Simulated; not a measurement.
Timings for C10H12B2: PBE and PBE0

C10H12B2 (SMILES CB1C=CC=C1C1=CC=CB1C) has 24 atoms, and is taken here as neutral and with spin multiplicity 3, which need not be its ground state. A run at the PBE0-D4/def2-TZVP level (444 basis functions) finished in 82 s, on 4 threads of an Arm Neoverse V1. Every run below took under five minutes.

Neighbour distances: C–C 1.36 to 1.48 Å, B–C 1.56 to 1.63 Å, C–H 1.09 to 1.11 Å. Single points, run with an electronic-structure code. Settings: def2-TZVP (444 functions); unrestricted; no search from other starts. Each one ran with 4 threads of an Arm Neoverse V1.

Method   Energy (hartree)  Wall time  Notes
PBE-D4   −437.46045        18 s       started from an earlier run
PBE0-D4  −437.51301        82 s

No cost ratio is given, since the runs differ in settings.

The PBE0-D4 run was launched with:
    dft run in.yaml --threads 4 --pin off --events-out ev --progress --plain --max-ram 6963MiB

Each time is the wall time of a single run on a shared host, where other jobs can slow it. The program was a development build of December 2026, and later builds may differ in speed. The results hold for the settings shown, and need not be converged.
